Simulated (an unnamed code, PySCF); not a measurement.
# What r²SCAN cost for C6H6Cl2

C6H6Cl2 (SMILES C=C1C=C(C)C1(Cl)Cl) has 14 atoms, and is taken here as neutral and with spin multiplicity 1.

Neighbour distances: C–Cl 1.77 Å, C–C 1.32 to 1.52 Å, C–H 1.07 to 1.09 Å. Single points, run with the unnamed code. Each run used 4 threads of an Arm Neoverse V1.
- r²SCAN-D4 (def2-SVP, 150 functions; no search from other starts): 2.2 s; energy −1151.92391 hartree
- HF (STO-3G, 54 functions): 0.24 s; energy −1136.98622 hartree

No ratio is drawn from the two times, since the runs differ in settings.

Another geometry was used too. Neighbour distances: C–Cl 1.77 Å, C–C 1.32 to 1.53 Å, C–H 1.07 to 1.09 Å. NMR calculation, run with PySCF 2.14.0 (with in-house routines). Settings: pcSseg-1 (180 functions); density fitting; continuum solvent, dichloromethane; mPW1PW91. Result: mean C shielding 71.5 ppm, mean H shielding 27.71 ppm, HOMO–LUMO gap 6.00 eV.

The r²SCAN-D4/def2-SVP run was launched with `dft run input.yaml --threads 4 --pin off --max-ram 7830MiB --events-out events.jsonl --progress --plain --runs-dir runs`.

Each time is the wall time of a single run on a host shared with other jobs, which makes it rough. The times of the unnamed code are those of a development build of December 2026. Unless noted, its times include a search for a lower state from other starts. The results hold for the settings shown, and need not be converged.
